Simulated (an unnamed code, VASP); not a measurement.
# How long does r²SCAN take for Rh2O?

The system is a crystal of composition Rh2O. A run at the r²SCAN level (3 atoms, 12×12×12 k mesh) finished in 5.8 min in VASP, with 1 MPI rank on an AMD EPYC (Zen 3).

Cell: 3 atoms, space group Fm-3m, edges of 3.324 Å, angles of 60°, 8.66 Å³ per atom. Single points, computed with VASP 6.6.1.

| Method | Basis | k mesh | Gap (eV) | Pressure (GPa) | Wall time | Hardware | Notes |
| --- | --- | --- | --- | --- | --- | --- | --- |
| LDA+SOC | PAW (O, Rh_pv), 600 eV | 11×11×11 | – | 174.6 | 13 min | 1 MPI rank, Intel Xeon | noncollinear spin; also populations |
| r²SCAN | PAW (O, Rh_pv), 660 eV | 12×12×12 | none | 196.3 | 5.8 min | 1 MPI rank, AMD EPYC (Zen 3) | no spin polarisation |

No ratio is drawn from the two times, since the runs differ in hardware and settings. The time of r²SCAN includes a first step with PBE, which took 65 s.

The starting cell is the same as above. Relaxation of cell and atoms, computed with the unnamed code. Further output: DOS, Bader charges, populations and fields on a grid. Settings: plane waves to 500 eV with PAW; a 12×12×12 k mesh; no spin polarisation; started from an earlier run. r²SCAN result: relaxed volume 12.60 Å³/atom, no gap.

Each step of the r²SCAN (VASP) run was launched with `mpirun -np 1 vasp_std > vasp.out`.

Times are wall-clock times, each measured once on a shared host, where other jobs can slow it. Results belong to these settings; their convergence is not shown here.
